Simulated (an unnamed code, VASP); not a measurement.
# Timings for FeSe: r²SCAN

The system is a crystal of composition FeSe. A run at the r²SCAN level (4 atoms, 6×6×4 k mesh) finished in 1.7 min in the unnamed code, on 1 thread of an Arm Neoverse V1.

Cell: 4 atoms, space group P6_3mc, edges of 4.188, 4.188 and 6.838 Å, angles of 90°, 90° and 120°, 25.96 Å³ per atom. Single point with forces, stress and populations, computed with VASP 6.6.1. Settings: plane waves to 600 eV with PAW (Fe, Se); a 3×3×3 k mesh; spin-polarised; PBE+U (U = 3 eV on Fe) with 1 MPI rank on an Intel Xeon Platinum 8375C (Ice Lake). Result: no gap, pressure −3.0 GPa, largest force 0.112 eV/Å, net moment 7.98 μB.

Another cell: 4 atoms, space group P6_3mc, edges of 4.207, 4.207 and 6.860 Å, angles of 90°, 90° and 120°, 26.29 Å³ per atom. Single point with forces, stress and populations, computed with the unnamed code. Settings: plane waves to 500 eV with PAW; a 6×6×4 k mesh; spin-polarised. r²SCAN took 1.7 min on 1 thread of an Arm Neoverse V1. Result: no gap, pressure −5.9 GPa, largest force 0.035 eV/Å, net moment 8.00 μB.

The r²SCAN run was launched with `dft run input.yaml --threads 1 --pin off --max-ram 2560MiB --backend cpu --events-out ev --progress --plain --runs-dir out`.

Times are wall-clock times, each measured once on a host shared with other jobs, which makes it rough. The times of the unnamed code are those of a development build of December 2026. The 3×3×3 mesh is coarse. Some runs may not have reached the lowest state. Results belong to these settings; their convergence is not shown here.
